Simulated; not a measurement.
What PBE and r²SCAN cost for B2O3

The system is a crystal of composition B2O3. A run at the r²SCAN level (10 atoms, 4×4×10 k mesh) finished in 3.7 min, on 1 thread of an Intel Xeon at 2.7 GHz. Every run below took under five minutes.

Cell: 10 atoms, space group Pnnm, edges of 5.550, 9.017 and 2.408 Å, angles of 90°, 12.05 Å³ per atom. Single points, run with an electronic-structure code. Settings: a 4×4×10 k mesh; no spin polarisation. Each one ran with 1 thread of an Intel Xeon at 2.7 GHz.

Method  Basis        Gap (eV)  Pressure (GPa)  Largest force (eV/Å)  Wall time  Notes
PBE     PAW, 420 eV  4.03      –               –                     13 s       started from an earlier run; also analysis of states
r²SCAN  PAW, 500 eV  4.89      −3.8            0.368                 3.7 min    also forces, stress, bands on a path, DOS, Bader charges and populations

No cost ratio is given, since the runs differ in settings.

The r²SCAN run was launched with:
    dft run input.yaml --threads 1 --pin off --max-ram 2560MiB --backend cpu --events-out ev --progress --plain --runs-dir out

Times are wall-clock times, each measured once on a host shared with other jobs, which makes it rough. The program was a development build of December 2026, and later builds may differ in speed. Gaps are read on the k mesh, which can miss the band edges. Results belong to these settings; their convergence is not shown here.
